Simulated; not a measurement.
# What r²SCAN and PBE0 cost for C5H12Ge

C5H12Ge (SMILES C=C[C](C)(C)[GeH3]) has 18 atoms, and is taken here as neutral and with spin multiplicity 3, which need not be its ground state. A run at the PBE0/def2-SVPD level (234 basis functions) took 16 s, on 2 threads of an Arm Neoverse V2.

Neighbour distances: Ge–C 2.01 Å, C–C 1.34 to 1.54 Å, Ge–H 1.54 to 1.55 Å, C–H 1.09 to 1.10 Å. Single point, run with an electronic-structure code. Settings: def2-SVPD (234 functions); unrestricted. PBE0 took 16 s on 2 threads of an Arm Neoverse V2. Result: energy −2273.67328 hartree.

Another geometry was used too. Neighbour distances: Ge–C 2.01 Å, C–C 1.32 to 1.53 Å, Ge–H 1.50 Å, C–H 1.08 to 1.09 Å. Single point, computed with an electronic-structure code. Settings: def2-SVP (162 functions); unrestricted; no search from other starts. r²SCAN-D4 took 8.7 s on 2 threads of an Arm Neoverse V2. Result: energy −2274.03339 hartree.

The PBE0/def2-SVPD run was launched with `dft run input.yaml --threads 2 --pin off --max-ram 5220MiB --events-out events.jsonl --progress --plain --runs-dir runs`.

Each time is the wall time of a single run on a shared host, where other jobs can slow it. The times of the program are those of a development build of December 2026. Unless noted, its times include a search for a lower state from other starts. The results hold for the settings shown, and need not be converged.
